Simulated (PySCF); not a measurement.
# C4H14OSi3 at 2 levels of theory: results, times and hardware

C4H14OSi3 (SMILES [SiH3]O[SiH]([SiH3])C1CCC1) has 22 atoms, and is taken here as neutral and with spin multiplicity 1. An NMR calculation at the WP04/pcSseg-1 level (227 basis functions) took 62 s in PySCF, on 1 thread of an Intel Xeon at 2.8 GHz.

Neighbour distances include: Si–Si 2.31 Å, Si–O 1.62 to 1.63 Å, Si–C 1.90 Å, C–C 1.53 to 1.54 Å. NMR calculations, computed with PySCF 2.14.0 (with in-house routines). Settings: pcSseg-1 (227 functions); density fitting. Each one ran with 1 thread of an Intel Xeon at 2.8 GHz.

| Method | Mean C shielding (ppm) | Mean H shielding (ppm) | HOMO–LUMO gap (eV) | Wall time | Notes |
| --- | --- | --- | --- | --- | --- |
| OPBE | 163.9 | 28.30 | 5.30 | 36 s | continuum solvent, tetrahydrofuran |
| WP04 | 149.9 | 29.16 | 6.79 | 62 s | continuum solvent, cyclohexane |

No ratio is drawn from the two times, since the runs differ in settings.

Times are wall-clock times, each measured once on a host shared with other jobs, which makes it rough. The results hold for the settings shown, and need not be converged.
